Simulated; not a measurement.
# AlHS2O at 2 levels of theory: results, times and hardware

AlHS2O has 5 atoms, and is taken here as neutral and with spin multiplicity 3, which need not be its ground state. A run at the r²SCAN-D4/def2-SVP level (73 basis functions) took 5.7 s, on 1 thread of an Intel Xeon at 2.5 GHz (Skylake/Cascade Lake). Every run below took under ten seconds.

Neighbour distances: S–S 1.95 Å, Al–S 2.40 Å, Al–O 1.64 Å, O–H 0.95 Å. Single points, computed with an electronic-structure code. Settings: unrestricted. Hardware for each run: 1 thread of an Intel Xeon at 2.5 GHz (Skylake/Cascade Lake).

| Method | Basis | Energy (hartree) | Wall time | Notes |
| --- | --- | --- | --- | --- |
| r²SCAN-D4 | def2-SVP (73 functions) | −1114.16837 | 5.7 s | no search from other starts |
| HF | STO-3G (33 functions) | −1099.75589 | 2.0 s |  |

No cost ratio is given, since the runs differ in settings.

The r²SCAN-D4/def2-SVP run was launched with `dft run input.yaml --threads 1 --pin off --max-ram 2610MiB --events-out events.jsonl --progress --plain --runs-dir runs`.

Each time is the wall time of a single run on a host shared with other jobs, which makes it rough. The program was a development build of December 2026, and later builds may differ in speed. Unless noted, its times include a search for a lower state from other starts. The results hold for the settings shown, and need not be converged.
